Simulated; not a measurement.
# What HF and r²SCAN cost for CH3AlBrFSi

CH3AlBrFSi has 8 atoms, and is taken here as neutral and with spin multiplicity 1. A run at the r²SCAN-D4/def2-SVP level (111 basis functions) finished in 1.3 s, on 2 threads of an Intel Xeon 6975P-C (Granite Rapids). Every run below took under ten seconds.

Neighbour distances include: Al–Br 2.31 Å, Al–Si 2.69 Å, Al–F 1.65 Å, Si–C 1.82 Å. Single points, run with an electronic-structure code. Each run used 2 threads of an Intel Xeon 6975P-C (Granite Rapids).

| Method | Basis | Energy (hartree) | HOMO–LUMO gap (eV) | Wall time | Notes |
| --- | --- | --- | --- | --- | --- |
| r²SCAN-D4 | def2-SVP (111 functions) | −3245.18759 | 2.30 | 1.3 s | no search from other starts |
| HF | STO-3G (49 functions) | −3206.49730 | – | 0.20 s |  |

No ratio is drawn from the two times, since the runs differ in settings.

The r²SCAN-D4/def2-SVP run was launched with `dft run input.yaml --threads 2 --pin off --max-ram 4350MiB --events-out events.jsonl --progress --plain --runs-dir runs`.

Times are wall-clock times, each measured once on a shared host, where other jobs can slow it. The times of the program are those of a development build of December 2026. Unless noted, its times include a search for a lower state from other starts. The results hold for the settings shown, and need not be converged.
